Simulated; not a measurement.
# Timings for WHCl3F2: HF and B3LYP

WHCl3F2 has 7 atoms, and is taken here as neutral and with spin multiplicity 1. A geometry optimisation at the B3LYP/def2-SVP level (119 basis functions) took 73 s, on 2 threads of an Arm Neoverse V1. Every run below took under five minutes.

Neighbour distances at the start: W–Cl 2.39 Å, W–F 1.85 Å, W–H 1.72 Å. Geometry optimisations, run with an electronic-structure code. Settings: def2-SVP (119 functions); core potential. Each run used 2 threads of an Arm Neoverse V1.
- HF: 29 s; energy −1643.84281 hartree, dipole 2.00 D
- B3LYP: 73 s; energy −1647.62599 hartree, dipole 1.73 D

No ratio is drawn from the two times, because of possibly different numbers of steps.

The B3LYP run was launched with `dft run input.yaml --threads 2 --pin off --max-ram 3072MiB --backend cpu --events-out ev --progress --plain --runs-dir out`.

Each time is the wall time of a single run on a host shared with other jobs, which makes it rough. The times of the program are those of a development build of December 2026. Unless noted, its times include a search for a lower state from other starts. Results belong to these settings; their convergence is not shown here.
